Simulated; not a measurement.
# WSi70N96: results and run times by method

The system is a supercell of composition WSi70N96. A run at the HSE06 level (167 atoms, 1×1×1 k mesh) finished in 13 min, on 8 threads of an Intel Xeon 6975P-C (Granite Rapids), building on an earlier run.

Cell: 167 atoms, edges of 13.273, 13.273 and 11.705 Å, angles of 90°, 90° and 120°, 10.69 Å³ per atom. Single points with forces, computed with an electronic-structure code. Settings: a 1×1×1 k mesh; spin-polarised; total moment held. Each one ran with 8 threads of an Intel Xeon 6975P-C (Granite Rapids).
- PBE (plane waves to 420 eV with PAW (an earlier set); started from an earlier run): 11 s; gap 0.33 eV, largest force 0.037 eV/Å, net moment 2.00 μB
- r²SCAN (plane waves to 500 eV with PAW (an earlier set)): 48 s; gap 0.52 eV, largest force 0.570 eV/Å, net moment 2.00 μB
- HSE06 (plane waves to 420 eV with PAW (an earlier set); started from an earlier run; also populations, field gradients and analysis of states): 13 min; gap 1.04 eV, largest force 1.103 eV/Å, net moment 2.00 μB

No ratio to PBE is drawn for r²SCAN or HSE06, since the runs differ in settings. The gap is 0.71 eV wider with HSE06 than with PBE.

The HSE06 run was launched with `dft run input.yaml --threads 8 --pin off --max-ram 19783MiB --backend cpu --events-out ev --progress --plain --runs-dir out`.

Times are wall-clock times, each measured once on a shared host, where other jobs can slow it. The program was a development build of December 2026, and later builds may differ in speed. With spin, its times can include a search for a lower state. Gaps lie between the cell's highest filled and lowest empty level on the k mesh. The results hold for the settings shown, and need not be converged.
